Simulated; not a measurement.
# Timings for C3H4OZn: PBE, CCSD(T) and more

C3H4OZn has 9 atoms, and is taken here as neutral and with spin multiplicity 1. A run at the CCSD(T)/def2-TZVPP level (244 basis functions) took 2.7 min, on 4 threads of an Arm Neoverse V2. Every run below took under five minutes.

Neighbour distances: C–O 1.31 Å, C–C 1.20 to 1.45 Å, O–H 0.97 Å, C–H 1.09 Å. No bond of normal length joins C3H4O and Zn, which come within 2.77 Å. Single points, computed with an electronic-structure code. Each one ran with 4 threads of an Arm Neoverse V2.

| Method | Basis | Energy (hartree) | Correlation energy (hartree) | HOMO–LUMO gap (eV) | Dipole (D) | Wall time | Notes |
| --- | --- | --- | --- | --- | --- | --- | --- |
| PBE-D4 | def2-TZVPP (244 functions) | −1970.84877 | – | 3.78 | 1.40 | 2.3 s | also forces |
| r²SCAN-D4 | def2-TZVPP (244 functions) | −1971.20954 | – | 4.29 | 1.34 | 4.3 s | also forces |
| B3LYP-D4 | def2-TZVPP (244 functions) | −1971.41246 | – | 5.22 | 1.45 | 4.6 s | also forces |
| PBE0-D4 | def2-TZVPP (244 functions) | −1970.86964 | – | 5.49 | – | 2.9 s |  |
| ωB97X-V | def2-TZVPP (244 functions) | −1971.09922 | – | 9.27 | – | 7.0 s |  |
| B2PLYP | def2-TZVPP (244 functions) | −1970.90745 | – | – | – | 5.5 s | 13 frozen orbitals |
| MP2 | def2-QZVPP (448 functions) | −1969.93625 | −1.29503 | – | – | 19 s | 13 frozen orbitals |
| CCSD(T) | def2-TZVPP (244 functions) | −1969.82530 | −1.23269 | – | – | 2.7 min | 13 frozen orbitals |

On like hardware and at like settings, r²SCAN-D4/def2-TZVPP took about 1.9 times as long as PBE-D4/def2-TZVPP, and B3LYP-D4/def2-TZVPP about 2.0 times. No ratio to PBE-D4/def2-TZVPP is drawn for the other higher levels, since the runs differ in settings.

The CCSD(T)/def2-TZVPP run was launched with `dft run in.yaml --threads 4 --pin off --events-out ev --progress --plain --max-ram 10444MiB`.

Times are wall-clock times, each measured once on a shared host, where other jobs can slow it. The times of the program are those of a development build of December 2026. Unless noted, its times include a search for a lower state from other starts. Results belong to these settings; their convergence is not shown here.
